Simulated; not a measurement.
# Timings for Li7Al2: PBE, CCSD(T) and more

Li7Al2 has 9 atoms, and is taken here with a charge of −1 and with spin multiplicity 1. A run at the CCSD(T)/def2-TZVPD level (205 basis functions) finished in 87 s, on 4 threads of an Arm Neoverse V2, building on an earlier run.

Neighbour distances: Al–Al 2.49 Å, Li–Al 2.65 to 3.02 Å, Li–Li 2.91 to 3.19 Å. Single points, computed with an electronic-structure code. Settings: def2-TZVPD (205 functions); no search from other starts; started from an earlier run. Each one ran with 4 threads of an Arm Neoverse V2.
- PBE-D4 (also forces): 3.6 s; energy −537.15585 hartree, HOMO–LUMO gap 0.33 eV
- r²SCAN-D4: 7.5 s; energy −537.47477 hartree, HOMO–LUMO gap 0.41 eV
- HF: 2.2 s; energy −535.96645 hartree, HOMO–LUMO gap 3.50 eV
- PBE0-D4: 6.5 s; energy −537.21606 hartree, HOMO–LUMO gap 1.22 eV
- PBE-QIDH (10 frozen orbitals): 10 s; energy −537.04302 hartree
- CCSD(T) (10 frozen orbitals): 87 s; energy −536.56021 hartree, correlation energy −0.59376 hartree

No ratio to PBE-D4 is drawn for the higher levels, since the runs differ in settings. The highest filled level lies above zero in at least one run, where the extra charge is then held only by the finite basis.

The CCSD(T) run was launched with `dft run in.yaml --threads 4 --pin off --events-out ev --progress --plain --max-ram 3916MiB`.

Times are wall-clock times, each measured once on a host shared with other jobs, which makes it rough. The times of the program are those of a development build of December 2026. The results hold for the settings shown, and need not be converged.
